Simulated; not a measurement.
How long does PBE0 take for Cu4Te2?

Cu4Te2 has 6 atoms, and is taken here as neutral and with spin multiplicity 3, which need not be its ground state. A run at the PBE0-D4/def2-SVP level (176 basis functions) needed 32 s, on 4 threads of an Arm Neoverse V2. Every run below took under a minute.

Neighbour distances: Cu–Te 2.47 to 2.79 Å, Cu–Cu 2.40 to 2.46 Å. Single points, run with an electronic-structure code. Settings: def2-SVP (176 functions); unrestricted; no search from other starts; core potential. Each run used 4 threads of an Arm Neoverse V2.

Method     Energy (hartree)  Wall time  Notes
PBE-D4     −7096.38882       12 s       started from an earlier run
r²SCAN-D4  −7097.54570       33 s       started from an earlier run
PBE0-D4    −7096.41472       32 s

No ratio to PBE-D4 is drawn for r²SCAN-D4 or PBE0-D4, because of different settings or a start from an earlier run.

The PBE0-D4 run was launched with:
    dft run in.yaml --threads 4 --pin off --events-out ev --progress --plain --max-ram 4787MiB

Each time is the wall time of a single run on a host shared with other jobs, which makes it rough. The program was a development build of December 2026, and later builds may differ in speed. The results hold for the settings shown, and need not be converged.
